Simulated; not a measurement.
# How long does PBE-QIDH take for Cu2Br4?

Cu2Br4 has 6 atoms, and is taken here as neutral and with spin multiplicity 1. A run at the PBE-QIDH/def2-TZVP level (282 basis functions) finished in 35 s, on 4 threads of an Arm Neoverse V2, building on an earlier run. Every run below took under a minute.

Neighbour distances: Cu–Br 2.26 to 2.39 Å, Cu–Cu 2.65 Å. Single points, computed with an electronic-structure code. Settings: no search from other starts. Each run used 4 threads of an Arm Neoverse V2.

| Method | Basis | Energy (hartree) | HOMO–LUMO gap (eV) | Wall time | Notes |
| --- | --- | --- | --- | --- | --- |
| PBE-D4 | def2-TZVP (282 functions) | −13575.86253 | 0.28 | 7.0 s | started from an earlier run |
| revPBE-D4 | def2-TZVP (282 functions) | −13576.81062 | 0.29 | 6.0 s | started from an earlier run |
| r²SCAN-D4 | def2-TZVP (282 functions) | −13577.80446 | 0.35 | 15 s | started from an earlier run |
| HF | 6-31G (162 functions) | −13565.52922 | 5.13 | 7.0 s |  |
| B3LYP-D4 | 6-31G (162 functions) | −13575.95142 | 1.39 | 8.0 s |  |
| PBE0-D4 | def2-TZVP (282 functions) | −13576.17413 | 1.45 | 21 s | started from an earlier run |
| PBE-QIDH | def2-TZVP (282 functions) | −13574.36542 | – | 35 s | 54 frozen orbitals; started from an earlier run |

With matching settings and hardware, B3LYP-D4/6-31G took about 1.1 times as long as HF/6-31G. No ratio to HF/6-31G is drawn for PBE0-D4/def2-TZVP or PBE-QIDH/def2-TZVP, since the runs differ in settings.

The PBE-QIDH/def2-TZVP run was launched with `dft run in.yaml --threads 4 --pin off --events-out ev --progress --plain --max-ram 4787MiB`.

Times are wall-clock times, each measured once on a shared host, where other jobs can slow it. The program was a development build of December 2026, and later builds may differ in speed. Results belong to these settings; their convergence is not shown here.
